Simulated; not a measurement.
# The cost of calculations on W3Si7

W3Si7 has 10 atoms, and is taken here as neutral and with spin multiplicity 1. A run at the B2PLYP/def2-mTZVP level (262 basis functions) finished in 3.1 min, on 4 threads of an Arm Neoverse V2. Every run below took under ten minutes.

Neighbour distances: W–W 3.15 to 3.51 Å, W–Si 2.40 to 2.72 Å, Si–Si 2.35 to 2.75 Å. Single points, run with an electronic-structure code. Settings: core potential. Each run used 4 threads of an Arm Neoverse V2.

| Method | Basis | Energy (hartree) | HOMO–LUMO gap (eV) | Wall time | Notes |
| --- | --- | --- | --- | --- | --- |
| PBE-D4 | def2-TZVPD (430 functions) | −2226.95395 | – | 30 s | no search from other starts; started from an earlier run |
| r²SCAN-D4 | def2-TZVPD (430 functions) | −2227.67982 | 0.00 | 67 s | no search from other starts; started from an earlier run |
| PBE0-D4 | def2-TZVPD (430 functions) | −2226.88746 | 1.02 | 5.6 min | no search from other starts |
| B2PLYP | def2-mTZVP (262 functions) | −2226.24796 | – | 3.1 min | 35 frozen orbitals; also forces |

No ratio to PBE-D4/def2-TZVPD is drawn for r²SCAN-D4/def2-TZVPD, PBE0-D4/def2-TZVPD or B2PLYP/def2-mTZVP, because of different settings or a start from an earlier run.

The B2PLYP/def2-mTZVP run was launched with `dft run in.yaml --threads 4 --pin off --events-out ev --progress --plain --max-ram 6963MiB`.

Each time is the wall time of a single run on a shared host, where other jobs can slow it. The program was a development build of December 2026, and later builds may differ in speed. Unless noted, its times include a search for a lower state from other starts. The results hold for the settings shown, and need not be converged.
